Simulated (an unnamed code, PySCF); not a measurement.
# Timings for C4H13BN2: r²SCAN, CCSD(T) and more

C4H13BN2 (SMILES CC(C)(C)NBN) has 20 atoms, and is taken here as neutral and with spin multiplicity 1. A run at the CCSD(T)/def2-SVP level (163 basis functions) took 61 s in the unnamed code, on 4 threads of an Arm Neoverse V1.

Neighbour distances include: C–N 1.47 Å, C–C 1.54 Å, B–N 1.42 Å, N–H 1.01 Å. Single points, computed with the unnamed code. Hardware for each run: 4 threads of an Arm Neoverse V1.
- MP2 (def2-TZVPP, 399 functions; 7 frozen orbitals): 13 s; energy −294.05986 hartree, correlation energy −1.23805 hartree
- CCSD(T) (def2-SVP, 163 functions; 7 frozen orbitals): 61 s; energy −293.62244 hartree, correlation energy −1.12465 hartree

No cost ratio is given, since the runs differ in settings.

Another geometry was used too. Neighbour distances include: C–N 1.45 Å, C–C 1.53 to 1.54 Å, B–N 1.40 to 1.41 Å, N–H 1.00 to 1.01 Å. NMR calculation with fields on a grid, run with PySCF 2.14.0 (with in-house routines). Settings: ANO-RCC-VDZP (163 functions); density fitting; PBE0. Result: mean C shielding 153.1 ppm, mean H shielding 30.16 ppm, HOMO–LUMO gap 6.63 eV.

Another geometry was used too. Neighbour distances include: C–N 1.46 Å, C–C 1.53 to 1.54 Å, B–N 1.40 Å, N–H 1.00 to 1.01 Å. Single point, run with the unnamed code. Settings: def2-SVP (163 functions); no search from other starts. r²SCAN-D4 took 2.4 s on 4 threads of an Arm Neoverse V1. Result: energy −294.29389 hartree.

The CCSD(T)/def2-SVP run was launched with `dft run input.yaml --threads 4 --pin off --max-ram 7830MiB --events-out events.jsonl --progress --plain --runs-dir runs`.

Times are wall-clock times, each measured once on a shared host, where other jobs can slow it. The unnamed code was a development build of December 2026, and later builds may differ in speed. Unless noted, its times include a search for a lower state from other starts. The results hold for the settings shown, and need not be converged.
